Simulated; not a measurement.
C5H2BrNSe at 2 levels of theory: results, times and hardware

C5H2BrNSe (SMILES C#Cc1cn[se]c1Br) has 10 atoms, and is taken here as neutral and with spin multiplicity 1. A run at the r²SCAN-D4/def2-SVP level (158 basis functions) took 2.8 s, on 4 threads of an Arm Neoverse V1.

Neighbour distances include: C–Br 1.88 Å, N–Se 1.78 Å, C–Se 1.86 Å, C–N 1.30 Å. Single points, run with an electronic-structure code. Each run used 4 threads of an Arm Neoverse V1.

Method     Basis                     Energy (hartree)  Wall time  Notes
r²SCAN-D4  def2-SVP (158 functions)  −5221.15803       2.8 s      no search from other starts
HF         STO-3G (68 functions)     −5160.02911       0.48 s

No cost ratio is given, since the runs differ in settings.

The r²SCAN-D4/def2-SVP run was launched with:
    dft run input.yaml --threads 4 --pin off --max-ram 7830MiB --events-out events.jsonl --progress --plain --runs-dir runs

Times are wall-clock times, each measured once on a host shared with other jobs, which makes it rough. The times of the program are those of a development build of December 2026. Unless noted, its times include a search for a lower state from other starts. The results hold for the settings shown, and need not be converged.
